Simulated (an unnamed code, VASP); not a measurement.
# LiP5: results and run times by method

The system is a periodic cell of composition LiP5. A run at the r²SCAN level (24 atoms, 3×5×5 k mesh) took 2.8 min in the unnamed code, on 1 thread of an Arm Neoverse V2.

Cell: 24 atoms, space group Pna2_1, edges of 10.493, 6.669 and 6.574 Å, angles of 90°, 19.17 Å³ per atom. Single points with forces, stress, populations and field gradients, computed with the unnamed code. Settings: a 3×5×5 k mesh; no spin polarisation. Each run used 1 thread of an Arm Neoverse V2.
- PBE (plane waves to 420 eV with PAW): 93 s; gap 1.32 eV, pressure 1.6 GPa, largest force 0.414 eV/Å
- r²SCAN (plane waves to 500 eV with PAW): 2.8 min; gap 1.58 eV, pressure 0.6 GPa, largest force 0.118 eV/Å

No ratio is drawn from the two times, since the runs differ in settings.

The cell is the same as above. Single point with forces, stress and field gradients, run with VASP 6.6.1. Settings: plane waves to 720 eV with PAW (Li_sv, P); a 3×5×5 k mesh; no spin polarisation. r²SCAN result: gap 1.59 eV, pressure 0.0 GPa, largest force 0.017 eV/Å.

The r²SCAN (unnamed code) run was launched with `dft run input.yaml --threads 1 --pin off --max-ram 2560MiB --backend cpu --events-out ev --progress --plain --runs-dir out`.

Times are wall-clock times, each measured once on a shared host, where other jobs can slow it. The times of the unnamed code are those of a development build of December 2026. Gaps are read on the k mesh, which can miss the band edges. Results belong to these settings; their convergence is not shown here.
